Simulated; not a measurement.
# How long does CCSD(T) take for CH8ClNSi2?

CH8ClNSi2 (SMILES N[SiH]([SiH3])CCl) has 13 atoms, and is taken here as neutral and with spin multiplicity 1. A run at the CCSD(T)/def2-TZVPP level (300 basis functions) needed 98 s, on 4 threads of an AMD EPYC 9R45 (Zen 5). Every run below took under five minutes.

Neighbour distances include: Si–Si 2.35 Å, C–Cl 1.79 Å, Si–N 1.72 Å, Si–C 1.89 Å. Single points, run with an electronic-structure code. Each one ran with 4 threads of an AMD EPYC 9R45 (Zen 5).

| Method | Basis | Energy (hartree) | Correlation energy (hartree) | HOMO–LUMO gap (eV) | Dipole (D) | Wall time | Notes |
| --- | --- | --- | --- | --- | --- | --- | --- |
| PBE-D4 | def2-TZVPP (300 functions) | −1136.34821 | – | 4.88 | 2.98 | 1.6 s | also forces |
| r²SCAN-D4 | def2-TZVPP (300 functions) | −1136.81876 | – | 5.51 | 3.08 | 2.7 s | also forces |
| PBE0-D4 | def2-TZVPP (300 functions) | −1136.45625 | – | 7.05 | – | 2.0 s |  |
| ωB97M-V | def2-TZVPP (300 functions) | −1136.83564 | – | 10.91 | 3.01 | 6.5 s | also forces |
| ωB97X-V | def2-TZVPP (300 functions) | −1136.77152 | – | 11.39 | – | 4.5 s |  |
| B2PLYP | def2-TZVPP (300 functions) | −1136.49818 | – | – | – | 3.5 s | 17 frozen orbitals |
| MP2 | def2-QZVPP (564 functions) | −1135.37380 | −0.89523 | – | – | 14 s | 17 frozen orbitals |
| CCSD(T) | def2-TZVPP (300 functions) | −1135.37831 | −0.93532 | – | – | 98 s | 17 frozen orbitals |

On like hardware and at like settings, r²SCAN-D4/def2-TZVPP took about 1.7 times as long as PBE-D4/def2-TZVPP, and ωB97M-V/def2-TZVPP about 4.2 times. No ratio to PBE-D4/def2-TZVPP is drawn for the other higher levels, since the runs differ in settings.

The CCSD(T)/def2-TZVPP run was launched with `dft run in.yaml --threads 4 --pin off --events-out ev --progress --plain --max-ram 10444MiB`.

Each time is the wall time of a single run on a host shared with other jobs, which makes it rough. The program was a development build of December 2026, and later builds may differ in speed. Unless noted, its times include a search for a lower state from other starts. The results hold for the settings shown, and need not be converged.
